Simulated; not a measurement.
# BSiHClF: results and run times by method

BSiHClF (SMILES B=[Si](F)Cl) has 5 atoms, and is taken here as neutral and with spin multiplicity 1. A run at the r²SCAN-D4/def2-SVP level (69 basis functions) took 0.50 s, on 2 threads of an Intel Xeon 6975P-C (Granite Rapids). Every run below took under ten seconds.

Neighbour distances: Si–Cl 2.02 Å, Si–F 1.62 Å, B–Si 1.82 Å, B–H 1.15 Å. Single points, computed with an electronic-structure code. Each one ran with 2 threads of an Intel Xeon 6975P-C (Granite Rapids).
- r²SCAN-D4 (def2-SVP, 69 functions; no search from other starts): 0.50 s; energy −874.50361 hartree
- HF (STO-3G, 29 functions): 0.08 s; energy −863.06717 hartree

No cost ratio is given, since the runs differ in settings.

The r²SCAN-D4/def2-SVP run was launched with `dft run input.yaml --threads 2 --pin off --max-ram 4350MiB --events-out events.jsonl --progress --plain --runs-dir runs`.

Times are wall-clock times, each measured once on a shared host, where other jobs can slow it. The program was a development build of December 2026, and later builds may differ in speed. Unless noted, its times include a search for a lower state from other starts. Results belong to these settings; their convergence is not shown here.
